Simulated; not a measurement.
# How long does r²SCAN take for AuGa3?

The system is a crystal of composition AuGa3. A relaxation of cell and atoms at the r²SCAN level (4 atoms, 12×12×12 k mesh) needed 4.4 min, on 1 thread of an AMD EPYC (Zen 3). Every run below took under five minutes.

Starting cell: 4 atoms, space group Im-3m, edges of 4.802 Å, angles of 109.5°, 21.32 Å³ per atom. Relaxation of cell and atoms, computed with an electronic-structure code. Settings: plane waves to 500 eV with PAW; a 12×12×12 k mesh; no spin polarisation. r²SCAN took 4.4 min on 1 thread of an AMD EPYC (Zen 3). Result: relaxed volume 19.30 Å³/atom, no gap.

Starting cell: 4 atoms, space group Im-3m, edges of 4.760 Å, angles of 109.5°, 20.76 Å³ per atom. Relaxation of cell and atoms, computed with an electronic-structure code. Settings: plane waves to 420 eV with PAW; a 12×12×12 k mesh; no spin polarisation. PBEsol took 64 s on 1 thread of an Arm Neoverse V1. Result: relaxed volume 18.90 Å³/atom, no gap.

The r²SCAN run was launched with `dft run input.yaml --threads 1 --pin off --max-ram 2560MiB --backend cpu --events-out ev --progress --plain --runs-dir out`.

Times are wall-clock times, each measured once on a host shared with other jobs, which makes it rough. The times of the program are those of a development build of December 2026. Results belong to these settings; their convergence is not shown here.
